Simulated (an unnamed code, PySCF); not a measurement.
# C3H8BFO: results and run times by method

C3H8BFO (SMILES BOC(C)(C)F) has 14 atoms, and is taken here as neutral and with spin multiplicity 1. A run at the CCSD(T)/def2-SVP level (124 basis functions) finished in 23 s in the unnamed code, on 2 threads of an Intel Xeon at 2.7 GHz.

Neighbour distances include: C–F 1.39 Å, C–O 1.42 Å, B–O 1.35 Å, C–C 1.52 Å. Single points, run with the unnamed code. Each one ran with 2 threads of an Intel Xeon at 2.7 GHz.
- MP2 (def2-TZVPP, 298 functions; 6 frozen orbitals): 12 s; energy −318.52624 hartree, correlation energy −1.10393 hartree
- CCSD(T) (def2-SVP, 124 functions; 6 frozen orbitals): 23 s; energy −318.01102 hartree, correlation energy −0.96051 hartree

No cost ratio is given, since the runs differ in settings.

Another geometry was used too. Neighbour distances include: C–F 1.39 Å, C–O 1.39 Å, B–O 1.32 Å, C–C 1.52 Å. TDDFT calculation with polarisability, run with PySCF 2.14.0 (with in-house routines). Settings: def2-SVPD (190 functions); density fitting; PBE0 (6 singlets and 2 triplets). Result: lowest singlet excitation 6.25 eV, HOMO–LUMO gap 8.16 eV.

Another geometry was used too. Neighbour distances include: C–F 1.39 Å, C–O 1.39 Å, B–O 1.33 Å, C–C 1.52 to 1.53 Å. Single point, run with the unnamed code. Settings: def2-SVP (124 functions); no search from other starts. r²SCAN-D4 took 1.8 s on 2 threads of an Intel Xeon at 2.7 GHz. Result: energy −318.67098 hartree.

The CCSD(T)/def2-SVP run was launched with `dft run input.yaml --threads 2 --pin off --max-ram 4350MiB --events-out events.jsonl --progress --plain --runs-dir runs`.

Times are wall-clock times, each measured once on a shared host, where other jobs can slow it. The unnamed code was a development build of December 2026, and later builds may differ in speed. Unless noted, its times include a search for a lower state from other starts. Results belong to these settings; their convergence is not shown here.
